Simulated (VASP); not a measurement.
# GaP (F-43m) in VASP: further runs, part 2 of 2

VASP 6.6.1. The steps go on from the part before.

## Step 5: Elastic constants, PBEsol

File INCAR:

```
ALGO     = Normal         # electronic algorithm
EDIFF    = 1E-8           # SCF threshold, eV
ENCUT    = 600            # plane-wave cutoff, eV
GGA      = PS             # functional
IBRION   = 6              # ionic algorithm
ISIF     = 3              # what is computed and relaxed
ISMEAR   = -1             # smearing method
LASPH    = T              # aspherical terms in the spheres
LCHARG   = T              # write CHGCAR
LREAL    = F              # projectors in reciprocal space
LWAVE    = F              # write WAVECAR
NBANDS   = 16             # bands
NELM     = 60             # most SCF steps
NFREE    = 2            
NSW      = 1              # ionic steps
POTIM    = 0.015          # step
PREC     = Accurate       # precision mode
SIGMA    = 0.05           # smearing width, eV
```

File KPOINTS:

```
k-points
0
Gamma
  6 6 6
```

File POSCAR:

```
GaP
1.0
    0.0000000000      2.7252500000      2.7252500000
    2.7252500000      0.0000000000      2.7252500000
    2.7252500000      2.7252500000      0.0000000000
Ga P
1 1
Direct
    0.0000000000      0.0000000000      0.0000000000
    0.7500000000      0.7500000000      0.7500000000
```

Potentials or basis: VASP PAW PBE potentials, release 64 (Ga_d, P).

Launch:

```
> cat potpaw_PBE.64/Ga_d/POTCAR potpaw_PBE.64/P/POTCAR > POTCAR
> mpirun -np 1 vasp_std > vasp.out
```

OUTCAR:

```text
EDIFF = 1E-8
   ENCUT = 600
   GGA = PS
   IBRION = 6
   ISIF = 3
   ISMEAR = -1
   LASPH = T
   LREAL = F
   NELM = 60
   NFREE = 2
   NSW = 1
   POTIM = 0.015
   PREC = Accurate

 ion  position               nearest neighbor table
   1  0.000  0.000  0.000-   2 2.36   2 2.36   2 2.36   2 2.36
   2  0.750  0.750  0.750-   1 2.36   1 2.36   1 2.36   1 2.36

  LATTYP: Found a face centered cubic cell.
 ALAT       =     5.4505000000

  Lattice vectors:

 A1 = (   0.0000000000,   2.7252500000,   2.7252500000)
 A2 = (   2.7252500000,   0.0000000000,   2.7252500000)
 A3 = (   2.7252500000,   2.7252500000,   0.0000000000)
[... 1336 lines left out ...]
          X           Y           Z          XY          YZ          ZX
  --------------------------------------------------------------------------------
  x    -0.00000    -0.00000    -0.00000     0.00000    -7.27472     0.00000
  y    -0.00000    -0.00000    -0.00000     0.00000     0.00000    -7.27472
  z    -0.00000    -0.00000    -0.00000    -7.27472     0.00000     0.00000

 INTERNAL STRAIN TENSOR FOR ION    2 for displacements in x,y,z  (eV/Angst):
          X           Y           Z          XY          YZ          ZX
  --------------------------------------------------------------------------------
  x     0.00000     0.00000     0.00000     0.00000     7.27500     0.00000
  y     0.00000     0.00000     0.00000     0.00000     0.00000     7.27500
  z     0.00000     0.00000     0.00000     7.27500     0.00000     0.00000

 Eigenvectors and eigenvalues of the dynamical matrix
 ----------------------------------------------------

   1 f  =   10.584016 THz    66.501334 2PiTHz  353.044771 cm-1    43.771953 meV
             X         Y         Z           dx          dy          dz
      0.000000  0.000000  0.000000    -0.554631    0.000000    0.000000
      4.087875  4.087875  4.087875     0.832096   -0.000000    0.000000
[... 21 lines left out ...]
   6 f/i=    0.000225 THz     0.001412 2PiTHz    0.007497 cm-1     0.000929 meV
             X         Y         Z           dx          dy          dz
      0.000000  0.000000  0.000000     0.098612   -0.516624   -0.644794
      4.087875  4.087875  4.087875     0.065729   -0.344354   -0.429786

--------------------------------------------------------------------------------------------------------

 ELASTIC MODULI CONTR FROM IONIC RELAXATION (kBar)
 Direction    XX          YY          ZZ          XY          YZ          ZX
 --------------------------------------------------------------------------------
 XX          -0.0000     -0.0000     -0.0000     -0.0000     -0.0000     -0.0000
 YY          -0.0000     -0.0000     -0.0000     -0.0000     -0.0000     -0.0000
 ZZ          -0.0000     -0.0000     -0.0000     -0.0000     -0.0000     -0.0000
 XY          -0.0000     -0.0000     -0.0000   -213.0821      0.0000     -0.0000
 YZ          -0.0000     -0.0000     -0.0000      0.0000   -213.0821      0.0000
 ZX          -0.0000     -0.0000     -0.0000     -0.0000      0.0000   -213.0821
 --------------------------------------------------------------------------------

 TOTAL ELASTIC MODULI (kBar)
 Direction    XX          YY          ZZ          XY          YZ          ZX
 --------------------------------------------------------------------------------
 XX        1327.6792    579.2278    579.2278      0.0000      0.0000     -0.0000
 YY         579.2278   1327.6792    579.2278      0.0000     -0.0000     -0.0000
 ZZ         579.2278    579.2278   1327.6792     -0.0000     -0.0000     -0.0000
 XY           0.0000      0.0000     -0.0000    670.3829      0.0000     -0.0000
 YZ           0.0000     -0.0000     -0.0000      0.0000    670.3829      0.0000
 ZX          -0.0000     -0.0000     -0.0000     -0.0000      0.0000    670.3829
 --------------------------------------------------------------------------------
```

stdout:

```text
POSCAR found type information on POSCAR GaP
 POSCAR found :  2 types and       2 ions
 scaLAPACK will be used
 -----------------------------------------------------------------------------
|                                                                             |
|                                                                             |
|     You enforced a specific xc type in the INCAR file but a different       |
|     I HOPE YOU KNOW WHAT YOU ARE DOING!                                     |
[... 32 lines left out ...]
 Finite differences progress:
 bond charge predicted
 Finite differences progress:
 bond charge predicted
 Finite differences progress:
 bond charge predicted
 Finite differences progress:
 bond charge predicted
 Finite differences progress:
 bond charge predicted
 Finite differences progress:
 bond charge predicted
 Finite differences progress:
```

Run time: 3.3 min. Hardware: 1 thread of Intel Xeon 6975P-C (Granite Rapids), shared host; peak memory 0.24 GiB.

What came out:

```
Elastic constants C11, C12, C44                         : 132, 57, 67 GPa
Voigt bulk modulus                                      : 82 GPa
Highest phonon frequency at Γ, LO-TO splitting left out : 353 cm⁻¹
```

Phonon frequencies in cm⁻¹ (negative: imaginary):
| q point | frequencies |
| --- | --- |
| (0.000, 0.000, 0.000) | 0 0 0 353 353 353 |

Elastic tensor in Voigt notation (GPa, in the Cartesian axes of the cell as first typed):
```
132  57  57   0   0   0
 57 132  57   0   0   0
 57  57 132   0   0   0
  0   0   0  67   0   0
  0   0   0   0  67   0
  0   0   0   0   0  67
```

Clamped-ion elastic tensor (GPa):
```
132  57  57   0   0   0
 57 132  57   0   0   0
 57  57 132   0   0   0
  0   0   0  88   0   0
  0   0   0   0  88   0
  0   0   0   0   0  88
```

On the elastic constants: the cell is under a tension of 0.60 GPa (a pressure of −0.60 GPa), the mean of the first three numbers on OUTCAR's first "in kB" line. VASP's IBRION = 6 tables leave the pressure out of the nine constants of the upper-left block (C11, C12, …, C33). This is a convention, and it matters only for a stressed cell: the moduli and the test of stability need the slopes of stress against strain, which include it. So 0.60 GPa was taken from those nine, and the others, such as C44, are unchanged. That makes C11 132 GPa in place of 133, and the Voigt bulk modulus 82 GPa in place of 83. The table in the OUTCAR excerpt is as VASP printed it.

Caveat: the PAW data sets were made with another functional, which shifts forces and pressure a little.

## Step 6: Elastic constants, LDA

File INCAR:

```
PREC = Accurate
ENCUT = 600
EDIFF = 1E-8
ISMEAR = -1
SIGMA = 0.05
LREAL = F
LASPH = T
NELM = 60
ALGO = Normal
ISIF = 3
LWAVE = F
LCHARG = T
NBANDS = 16
IBRION = 6
NFREE = 2
POTIM = 0.015
NSW = 1
```

File KPOINTS:

```
regular mesh
0
Gamma
  6 6 6
```

POSCAR is that of step 5.

Potentials or basis: VASP PAW LDA potentials, release 64 (Ga_d, P).

Launch:

```
> cat potpaw_LDA.64/Ga_d/POTCAR potpaw_LDA.64/P/POTCAR > POTCAR
> mpirun -np 1 vasp_std > vasp.out
```

OUTCAR:

```text
PREC = Accurate
   ENCUT = 600
   EDIFF = 1E-8
   ISMEAR = -1
   LREAL = F
   LASPH = T
   NELM = 60
   ISIF = 3
   IBRION = 6
   NFREE = 2
   POTIM = 0.015
   NSW = 1

 ion  position               nearest neighbor table
   1  0.000  0.000  0.000-   2 2.36   2 2.36   2 2.36   2 2.36
   2  0.750  0.750  0.750-   1 2.36   1 2.36   1 2.36   1 2.36

  LATTYP: Found a face centered cubic cell.
[... 896 lines left out ...]
      0.000000  0.000000  0.000000    -0.554637    0.000000   -0.000000
      4.087875  4.087875  4.087875     0.832093   -0.000000   -0.000000
[... 21 lines left out ...]
   6 f/i=    0.000296 THz     0.001863 2PiTHz    0.009889 cm-1     0.001226 meV
             X         Y         Z           dx          dy          dz
      0.000000  0.000000  0.000000    -0.316361    0.732171   -0.237107
      4.087875  4.087875  4.087875    -0.210873    0.488033   -0.158045

--------------------------------------------------------------------------------------------------------

 ELASTIC MODULI CONTR FROM IONIC RELAXATION (kBar)
 Direction    XX          YY          ZZ          XY          YZ          ZX
 --------------------------------------------------------------------------------
 XX          -0.0000      0.0000     -0.0000     -0.0000      0.0000     -0.0000
 YY           0.0000     -0.0000     -0.0000     -0.0000     -0.0000      0.0000
 ZZ          -0.0000     -0.0000     -0.0000      0.0000     -0.0000     -0.0000
 XY          -0.0000     -0.0000      0.0000   -184.3732      0.0000      0.0000
 YZ           0.0000     -0.0000     -0.0000      0.0000   -184.3732      0.0000
 ZX          -0.0000      0.0000     -0.0000      0.0000      0.0000   -184.3732
 --------------------------------------------------------------------------------

 TOTAL ELASTIC MODULI (kBar)
 Direction    XX          YY          ZZ          XY          YZ          ZX
 --------------------------------------------------------------------------------
 XX        1327.2811    547.6846    547.6846      0.0000      0.0000     -0.0000
 YY         547.6846   1327.2811    547.6846     -0.0000      0.0000      0.0000
 ZZ         547.6846    547.6846   1327.2811      0.0000     -0.0000     -0.0000
 XY           0.0000     -0.0000      0.0000    680.4457      0.0000      0.0000
 YZ           0.0000      0.0000     -0.0000      0.0000    680.4457      0.0000
 ZX          -0.0000      0.0000     -0.0000      0.0000      0.0000    680.4457
 --------------------------------------------------------------------------------
```

OSZICAR:

```text
N       E                     dE             d eps       ncg     rms          rms(c)
DAV:   1     0.857732661482E+02    0.85773E+02   -0.98886E+03   520   0.176E+03
DAV:   2    -0.420253130219E+01   -0.89976E+02   -0.85204E+02   584   0.327E+02
DAV:   3    -0.106371981019E+02   -0.64347E+01   -0.64115E+01   624   0.669E+01
[... 199 lines left out ...]
DAV:   4    -0.104238210425E+02    0.90404E-05   -0.58319E-05  1952   0.707E-02    0.780E-03
DAV:   5    -0.104238204316E+02    0.61093E-06   -0.11352E-05  1696   0.257E-02    0.525E-03
DAV:   6    -0.104238205141E+02   -0.82488E-07   -0.49661E-07  1904   0.534E-03    0.193E-03
DAV:   7    -0.104238204822E+02    0.31866E-07   -0.11241E-07  1896   0.232E-03    0.307E-04
DAV:   8    -0.104238204843E+02   -0.20700E-08   -0.19018E-08  1704   0.829E-04
  17 F= -.10423820E+02 E0= -.10423820E+02  d E =-.253938E-07
```

stdout:

```text
POSCAR found type information on POSCAR GaP
 POSCAR found :  2 types and       2 ions
 scaLAPACK will be used
 LDA part: xc-table for (Slater(with rela. corr.)+CA(PZ))
 , standard interpolation
 POSCAR, INCAR and KPOINTS ok, starting setup
 FFT: planning ... GRIDC
 FFT: planning ... GRID_SOFT
 FFT: planning ... GRID
 WAVECAR not read
 entering main loop
 Found     2 degrees of freedom:
 Adding 6 more for cell shape distortion
 Finite differences POTIM= 0.01500 DOF=   8
 bond charge predicted
 Finite differences progress:
 bond charge predicted
 Finite differences progress:
 bond charge predicted
 Finite differences progress:
 bond charge predicted
 Finite differences progress:
 bond charge predicted
 Finite differences progress:
 bond charge predicted
 Finite differences progress:
 bond charge predicted
 Finite differences progress:
 bond charge predicted
 Finite differences progress:
 bond charge predicted
 Finite differences progress:
 bond charge predicted
 Finite differences progress:
 bond charge predicted
 Finite differences progress:
 bond charge predicted
 Finite differences progress:
 bond charge predicted
 Finite differences progress:
 bond charge predicted
 Finite differences progress:
 bond charge predicted
 Finite differences progress:
 bond charge predicted
 Finite differences progress:
```

Wall time 2.8 min (1 thread of Intel Xeon 6975P-C (Granite Rapids), shared host); peak memory 0.22 GiB.

What came out:

- Elastic constants C11, C12, C44: 130, 52, 68 GPa
- Voigt bulk modulus: 78 GPa
- Highest phonon frequency at Γ, LO-TO splitting left out: 351 cm⁻¹

Phonon frequencies in cm⁻¹ (negative: imaginary):
```csv
q point,frequencies
"(0.000, 0.000, 0.000)",0 0 0 351 351 351
```

Elastic tensor in Voigt notation (GPa, in the Cartesian axes of the cell as first typed):
```
130  52  52   0   0   0
 52 130  52   0   0   0
 52  52 130   0   0   0
  0   0   0  68   0   0
  0   0   0   0  68   0
  0   0   0   0   0  68
```

Clamped-ion elastic tensor (GPa):
```
130  52  52   0   0   0
 52 130  52   0   0   0
 52  52 130   0   0   0
  0   0   0  86   0   0
  0   0   0   0  86   0
  0   0   0   0   0  86
```

On the elastic constants: here the cell is under a tension of 2.6 GPa (a pressure of −2.6 GPa), so 2.6 GPa was taken from the nine constants of the upper-left block (C11, C12, …, C33). That makes C11 130 GPa in place of 133, and the Voigt bulk modulus 78 GPa in place of 81. The table in the OUTCAR excerpt is as VASP printed it.

Caveat: the cell is under stress, which shifts elastic constants.
